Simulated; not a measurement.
# What PBE and r²SCAN cost for CrHgO4

The system is a periodic cell of composition CrHgO4. A run at the r²SCAN level (24 atoms, 5×3×4 k mesh) needed 2.8 min, on 1 thread of an Intel Xeon Platinum 8488C (Sapphire Rapids). Every run below took under five minutes.

Cell: 24 atoms, space group P2_1/c, edges of 5.532, 8.470 and 8.826 Å, angles of 90°, 124.4° and 90°, 14.22 Å³ per atom. Single points with forces, stress, populations and field gradients, run with an electronic-structure code. Settings: a 5×3×4 k mesh; no spin polarisation. Hardware for each run: 1 thread of an Intel Xeon Platinum 8488C (Sapphire Rapids).

| Method | Basis | Gap (eV) | Pressure (GPa) | Largest force (eV/Å) | Wall time | Notes |
| --- | --- | --- | --- | --- | --- | --- |
| PBE | PAW, 420 eV | 1.68 | 3.4 | 0.232 | 95 s |  |
| r²SCAN | PAW, 500 eV | 1.92 | −1.6 | 0.468 | 2.8 min | also fields on a grid |

No cost ratio is given, since the runs differ in settings.

The r²SCAN run was launched with `dft run input.yaml --threads 1 --pin off --max-ram 3072MiB --backend cpu --events-out ev --progress --plain --runs-dir out`.

Times are wall-clock times, each measured once on a shared host, where other jobs can slow it. The program was a development build of December 2026, and later builds may differ in speed. Gaps are read on the k mesh, which can miss the band edges. Results belong to these settings; their convergence is not shown here.
